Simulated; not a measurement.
# C2H10O3Si2Ti: results and run times by method

C2H10O3Si2Ti has 18 atoms, and is taken here with a charge of +1 and with spin multiplicity 2. A run at the B2PLYP/def2-TZVP level (334 basis functions) took 8.0 s, on one NVIDIA H100 GPU and 2 threads of an AMD EPYC 7R13 (Zen 3), building on an earlier run.

Neighbour distances include: Ti–Si 3.18 Å, Ti–O 1.80 Å, Ti–C 2.07 Å, Si–O 1.68 to 1.69 Å. Single points, computed with an electronic-structure code. Settings: def2-TZVP (334 functions); unrestricted; no search from other starts. Each run used one NVIDIA H100 GPU and 2 threads of an AMD EPYC 7R13 (Zen 3).

| Method | Energy (hartree) | Wall time | Notes |
| --- | --- | --- | --- |
| PBE-D4 | −1735.62889 | 6.0 s | started from an earlier run |
| PBE0-D4 | −1735.67843 | 10 s |  |
| B2PLYP | −1735.81547 | 8.0 s | 20 frozen orbitals; started from an earlier run |

No ratio to PBE-D4 is drawn for PBE0-D4 or B2PLYP, because of different settings or a start from an earlier run.

The B2PLYP run was launched with `dft run in.yaml --threads 2 --pin off --events-out ev --progress --plain --max-ram 32768MiB --backend cuda --devices 0, --max-vram 18GiB`.

Times are wall-clock times, each measured once on a shared host, where other jobs can slow it. Other jobs may have used the GPU too. The program was a development build of December 2026, and later builds may differ in speed. Results belong to these settings; their convergence is not shown here.
